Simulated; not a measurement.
# The cost of calculations on AlSiNH5F3

AlSiNH5F3 (SMILES [F][Al-]([F])([F])[NH2+][SiH3]) has 11 atoms, and is taken here as neutral and with spin multiplicity 1. A run at the CCSD(T)/def2-TZVPP level (278 basis functions) took 6.0 min, on 4 threads of an Arm Neoverse V1.

Neighbour distances include: Al–F 1.66 Å, Si–N 1.81 Å, Al–N 1.99 Å, Si–H 1.47 to 1.48 Å. Single points, run with an electronic-structure code. Each run used 4 threads of an Arm Neoverse V1.

| Method | Basis | Energy (hartree) | Correlation energy (hartree) | HOMO–LUMO gap (eV) | Dipole (D) | Wall time | Notes |
| --- | --- | --- | --- | --- | --- | --- | --- |
| LDA | def2-TZVPP (278 functions) | −885.09601 | – | 6.60 | – | 1.6 s |  |
| BLYP-D4 | def2-TZVPP (278 functions) | −889.66619 | – | 6.58 | – | 2.8 s |  |
| B97M-V | def2-TZVPP (278 functions) | −889.44256 | – | 7.31 | – | 13 s |  |
| r²SCAN-D4 | def2-TZVPP (278 functions) | −889.49330 | – | 7.51 | 5.85 | 6.5 s | also forces |
| HSE06-D4 | def2-TZVPP (278 functions) | −889.07980 | – | 8.45 | – | 4.4 s |  |
| PBE0-D4 | def2-TZVPP (278 functions) | −889.10829 | – | 9.23 | – | 4.0 s |  |
| r²SCANh-D4 | def2-TZVPP (278 functions) | −889.47122 | – | 8.52 | – | 7.5 s |  |
| B2PLYP | def2-TZVPP (278 functions) | −889.26511 | – | – | – | 7.0 s | 14 frozen orbitals |
| MP2 | def2-QZVPP (518 functions) | −888.34645 | −1.28703 | – | – | 30 s | 14 frozen orbitals |
| RPA@PBE | def2-TZVPP (278 functions) | −888.79354 | −1.84760 | – | – | 7.5 s | 14 frozen orbitals |
| CCSD(T) | def2-TZVPP (278 functions) | −888.26991 | −1.24558 | – | – | 6.0 min | 14 frozen orbitals |

With matching settings and hardware, B2PLYP/def2-TZVPP took about 4.4 times as long as LDA/def2-TZVPP, RPA@PBE/def2-TZVPP about 4.7 times and CCSD(T)/def2-TZVPP about 230 times. No ratio to LDA/def2-TZVPP is drawn for r²SCAN-D4/def2-TZVPP or MP2/def2-QZVPP, since the runs differ in settings.

The CCSD(T)/def2-TZVPP run was launched with `dft run in.yaml --threads 4 --pin off --events-out ev --progress --plain --max-ram 10444MiB`.

Times are wall-clock times, each measured once on a shared host, where other jobs can slow it. The times of the program are those of a development build of December 2026. Unless noted, its times include a search for a lower state from other starts. The results hold for the settings shown, and need not be converged.
